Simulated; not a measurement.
# What PBE and r²SCAN cost for ZrIn3

The system is a crystal of composition ZrIn3. A relaxation of cell and atoms at the r²SCAN level (4 atoms, 16×16×16 k mesh) needed 2.0 min, on 4 threads of an Arm Neoverse V1. Every run below took under five minutes.

Starting cell: 4 atoms, space group I4/mmm, edges of 5.783 Å, angles of 136.7°, 136.7° and 62.8°, 22.42 Å³ per atom. Relaxations of cell and atoms, computed with an electronic-structure code. Settings: no spin polarisation.
- PBE (plane waves to 420 eV with PAW; 16×16×16 mesh): 3.0 min on 1 thread of an Intel Xeon 6975P-C (Granite Rapids); relaxed volume 22.88 Å³/atom, no gap
- PBEsol (plane waves to 420 eV with PAW; 12×12×12 mesh; also fields on a grid): 39 s on 1 thread of an AMD EPYC 9R45 (Zen 5); relaxed volume 21.78 Å³/atom, no gap
- r²SCAN (plane waves to 500 eV with PAW; 16×16×16 mesh): 2.0 min on 4 threads of an Arm Neoverse V1; relaxed volume 22.38 Å³/atom, no gap

No ratio to PBE is drawn for r²SCAN, since the runs differ in hardware and settings.

The r²SCAN run was launched with `dft run input.yaml --threads 4 --pin off --max-ram 8192MiB --backend cpu --events-out ev --progress --plain --runs-dir out`.

Times are wall-clock times, each measured once on a host shared with other jobs, which makes it rough. The program was a development build of December 2026, and later builds may differ in speed. Results belong to these settings; their convergence is not shown here.
